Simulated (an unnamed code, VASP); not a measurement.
# How long does HSE06 take for C63N?

The system is a supercell of composition C63N with a charge of −1 per cell. A run at the HSE06 level (64 atoms, 1×1×1 shifted k mesh) finished in 10 s in the unnamed code, on one NVIDIA H100 GPU and 2 threads of an AMD EPYC 7R13 (Zen 3).

Cell: 64 atoms, edges of 7.108 Å, angles of 90°, 5.61 Å³ per atom. Single points with forces, populations and analysis of states, run with the unnamed code. Settings: a 1×1×1 shifted k mesh; no spin polarisation; symmetry off. Hardware for each run: one NVIDIA H100 GPU and 2 threads of an AMD EPYC 7R13 (Zen 3).
- r²SCAN (plane waves to 500 eV with PAW; also fields on a grid): 5.6 s; gap 1.78 eV, largest force 0.197 eV/Å
- HSE06 (plane waves to 420 eV with PAW): 10 s; gap 2.56 eV, largest force 0.565 eV/Å

No ratio is drawn from the two times, since the runs differ in settings.

The cell is the same as above. Single points with forces and stress, computed with VASP 6.6.1. Settings: a 1×1×1 shifted k mesh; no spin polarisation; symmetry off. Each run used 1 MPI rank on an Intel Xeon Platinum 8259CL (Cascade Lake).
- PBEsol (plane waves to 520 eV with PAW (C, N)): largest force 0.773 eV/Å
- r²SCAN (plane waves to 580 eV with PAW (C, N)): largest force 0.798 eV/Å

The forces show that the atoms are well away from equilibrium. r²SCAN includes a first step with PBE.

The HSE06 run was launched with `dft run in.yaml --threads 2 --pin off --max-ram 20900MiB --runs-dir r --events-out ev --progress --plain --backend cuda --devices 0, --max-vram 18GiB`.

Each time is the wall time of a single run on a shared host, where other jobs can slow it. Other jobs may have used the GPU too. The unnamed code was a development build of December 2026, and later builds may differ in speed. Gaps lie between the cell's highest filled and lowest empty level on the k mesh. The 1×1×1 mesh is coarse, and a denser one would cost more. Results belong to these settings; their convergence is not shown here.
